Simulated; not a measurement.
# Ca3TiN3 at 2 levels of theory: results, times and hardware

The system is a crystal of composition Ca3TiN3. A run at the r²SCAN level (14 atoms, 6×6×6 k mesh) needed 33 s, on 1 thread of an Intel Xeon 6975P-C (Granite Rapids). Every run below took under five minutes.

Cell: 14 atoms, space group P6_3/m, edges of 7.519, 7.519 and 4.976 Å, angles of 90°, 90° and 120°, 17.40 Å³ per atom. Single points with forces and stress, computed with an electronic-structure code. Settings: a 6×6×6 k mesh; no spin polarisation. Each one ran with 1 thread of an Intel Xeon 6975P-C (Granite Rapids).
- PBE (plane waves to 420 eV with PAW; also bands on a path, DOS and populations): 80 s; no gap, pressure 0.0 GPa, largest force 0.004 eV/Å
- r²SCAN (plane waves to 500 eV with PAW): 33 s; no gap, pressure −1.3 GPa, largest force 0.150 eV/Å

No cost ratio is given, since the runs differ in settings.

The r²SCAN run was launched with `dft run input.yaml --threads 1 --pin off --max-ram 2560MiB --backend cpu --events-out ev --progress --plain --runs-dir out`.

Each time is the wall time of a single run on a host shared with other jobs, which makes it rough. The times of the program are those of a development build of December 2026. Results belong to these settings; their convergence is not shown here.
